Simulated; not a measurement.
# Ta2Te6 at 6 levels of theory: results, times and hardware

Ta2Te6 has 8 atoms, and is taken here as neutral and with spin multiplicity 3, which need not be its ground state. A run at the MP2/def2-SVP level (220 basis functions) finished in 56 s, on 4 threads of an Arm Neoverse V1, building on an earlier run. Every run below took under five minutes.

Neighbour distances: Ta–Ta 2.80 Å, Ta–Te 2.55 to 2.83 Å, Te–Te 2.72 Å. Single points, computed with an electronic-structure code. Settings: def2-SVP (220 functions); unrestricted; no search from other starts; core potential; started from an earlier run. Each one ran with 4 threads of an Arm Neoverse V1.

| Method | Energy (hartree) | Correlation energy (hartree) | Wall time | Notes |
| --- | --- | --- | --- | --- |
| PBE-D4 | −1722.54174 | – | 27 s |  |
| r²SCAN-D4 | −1723.17354 | – | 93 s |  |
| PBE0-D4 | −1722.53063 | – | 49 s |  |
| r²SCAN0-D4 | −1722.88466 | – | 78 s |  |
| r²SCANh-D4 | −1723.05696 | – | 82 s |  |
| MP2 | −1716.34509 | −1.35585 | 56 s | 24 frozen orbitals |

No ratio to PBE-D4 is drawn for the higher levels, because of a start from an earlier run. ⟨S²⟩ of the unrestricted determinant reaches 2.57, against 2.00 for a pure spin state.

The MP2 run was launched with `dft run in.yaml --threads 4 --pin off --events-out ev --progress --plain --max-ram 6963MiB`.

Times are wall-clock times, each measured once on a shared host, where other jobs can slow it. The program was a development build of December 2026, and later builds may differ in speed. Results belong to these settings; their convergence is not shown here.
